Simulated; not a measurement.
# CHBMgS: results and run times by method

CHBMgS has 5 atoms, and is taken here as neutral and with spin multiplicity 1. A run at the r²SCAN-D4/def2-SVP level (69 basis functions) took 2.7 s, on 1 thread of an Arm Neoverse V1.

Neighbour distances include: B–S 1.64 Å, Mg–C 2.02 Å, Mg–B 2.76 Å, B–C 1.45 Å. Single points, run with an electronic-structure code. Each one ran with 1 thread of an Arm Neoverse V1.

| Method | Basis | Energy (hartree) | Wall time | Notes |
| --- | --- | --- | --- | --- |
| r²SCAN-D4 | def2-SVP (69 functions) | −661.43661 | 2.7 s | no search from other starts |
| HF | STO-3G (29 functions) | −652.50624 | 0.16 s |  |

No cost ratio is given, since the runs differ in settings.

The r²SCAN-D4/def2-SVP run was launched with `dft run input.yaml --threads 1 --pin off --max-ram 2610MiB --events-out events.jsonl --progress --plain --runs-dir runs`.

Times are wall-clock times, each measured once on a shared host, where other jobs can slow it. The program was a development build of December 2026, and later builds may differ in speed. Unless noted, its times include a search for a lower state from other starts. The results hold for the settings shown, and need not be converged.
